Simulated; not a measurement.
How long does r²SCAN take for C4H6BBr?

C4H6BBr (SMILES BC(C=C)=CBr) has 12 atoms, and is taken here as neutral and with spin multiplicity 1. A run at the r²SCAN-D4/def2-SVP level (132 basis functions) needed 1.5 s, on 2 threads of an Intel Xeon 6975P-C (Granite Rapids).

Neighbour distances include: C–Br 1.89 Å, C–C 1.33 to 1.46 Å, B–C 1.55 Å, C–H 1.08 Å. Single points, computed with an electronic-structure code. Hardware for each run: 2 threads of an Intel Xeon 6975P-C (Granite Rapids).

Method     Basis                     Energy (hartree)  HOMO–LUMO gap (eV)  Wall time  Notes
r²SCAN-D4  def2-SVP (132 functions)  −2754.40749       3.32                1.5 s      no search from other starts
HF         STO-3G (49 functions)     −2722.06445       –                   0.24 s

No ratio is drawn from the two times, since the runs differ in settings.

The r²SCAN-D4/def2-SVP run was launched with:
    dft run input.yaml --threads 2 --pin off --max-ram 5220MiB --events-out events.jsonl --progress --plain --runs-dir runs

Times are wall-clock times, each measured once on a shared host, where other jobs can slow it. The times of the program are those of a development build of December 2026. Unless noted, its times include a search for a lower state from other starts. The results hold for the settings shown, and need not be converged.
